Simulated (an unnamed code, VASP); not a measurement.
# Al: results and run times by method

The system is a crystal of composition Al. A relaxation of cell and atoms at the B3LYP level (2 atoms, 4×4×5 k mesh) took 45 s in the unnamed code, on one NVIDIA H100 GPU and 2 threads of an AMD EPYC 7R13 (Zen 3).

Starting cell: 2 atoms, space group P6/mmm, edges of 4.547, 4.547 and 2.754 Å, angles of 90°, 90° and 120°, 24.65 Å³ per atom. Relaxations of cell and atoms, computed with the unnamed code. Settings: no spin polarisation.

| Method | Basis | k mesh | Relaxed volume (Å³/atom) | Gap (eV) | Wall time | Hardware | Notes |
| --- | --- | --- | --- | --- | --- | --- | --- |
| r²SCAN | PAW, 500 eV | 7×7×10 | 24.20 | none | 6.6 s | 2 threads, Arm Neoverse V2 |  |
| HF | PAW, 420 eV | 4×4×5 | 27.03 | none | 2.0 min | 1 × NVIDIA H100 + 2 threads, AMD EPYC 7R13 (Zen 3) | also fields on a grid |
| B3LYP | PAW, 420 eV | 4×4×5 | 25.78 | none | 45 s | 1 × NVIDIA H100 + 2 threads, AMD EPYC 7R13 (Zen 3) |  |
| HSE06 | PAW, 420 eV | 4×4×5 | 24.72 | none | 1.7 min | 1 × NVIDIA H100 + 2 threads, AMD EPYC 7R13 (Zen 3) |  |
| PBE0 | PAW, 420 eV | 4×4×5 | 24.77 | none | 16 s | 1 × NVIDIA H100 + 2 threads, AMD EPYC 7R13 (Zen 3) |  |

No ratio to r²SCAN is drawn for B3LYP, HSE06 or PBE0, since the runs differ in hardware and settings.

Another cell: 2 atoms, space group P6/mmm, edges of 4.492, 4.492 and 2.723 Å, angles of 90°, 90° and 120°, 23.78 Å³ per atom. Single points with forces and stress, computed with VASP 6.6.1. Settings: plane waves to 520 eV with PAW (Al); no spin polarisation.

| Method | k mesh | Gap (eV) | Pressure (GPa) | Largest force (eV/Å) |
| --- | --- | --- | --- | --- |
| PBE | 7×7×10 | none | 1.6 | 0.000 |
| HF | 4×4×5 | none | 9.5 | 0.079 |
| r²SCAN50 | 4×4×5 | none | 1.1 | 0.019 |

Each step of the r²SCAN50 run was launched with `mpirun -np 1 vasp_std > vasp.out`.

Each time is the wall time of a single run on a shared host, where other jobs can slow it. Other jobs may have used the GPU too. The times of the unnamed code are those of a development build of December 2026. The 4×4×5 mesh is coarse, and a denser one would cost more. Results belong to these settings; their convergence is not shown here.
